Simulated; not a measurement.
# How long does r²SCAN take for OsB?

The system is a crystal of composition OsB. A relaxation of cell and atoms at the r²SCAN level (2 atoms, 21×21×20 k mesh) took 2.4 min, on 1 thread of an Intel Xeon Platinum 8259CL (Cascade Lake). Every run below took under five minutes.

Starting cell: 2 atoms, space group P-6m2, edges of 2.888, 2.888 and 2.869 Å, angles of 90°, 90° and 120°, 10.36 Å³ per atom. Relaxations of cell and atoms, run with an electronic-structure code. Settings: a 21×21×20 k mesh; no spin polarisation.
- PBE (plane waves to 420 eV with PAW): 35 s on 1 thread of an Intel Xeon 6975P-C (Granite Rapids); relaxed volume 10.44 Å³/atom, no gap
- r²SCAN (plane waves to 500 eV with PAW): 2.4 min on 1 thread of an Intel Xeon Platinum 8259CL (Cascade Lake); relaxed volume 10.31 Å³/atom, no gap

No ratio is drawn from the two times, since the runs differ in hardware and settings.

The r²SCAN run was launched with `dft run input.yaml --threads 1 --pin off --max-ram 2560MiB --backend cpu --events-out ev --progress --plain --runs-dir out`.

Each time is the wall time of a single run on a host shared with other jobs, which makes it rough. The times of the program are those of a development build of December 2026. The results hold for the settings shown, and need not be converged.
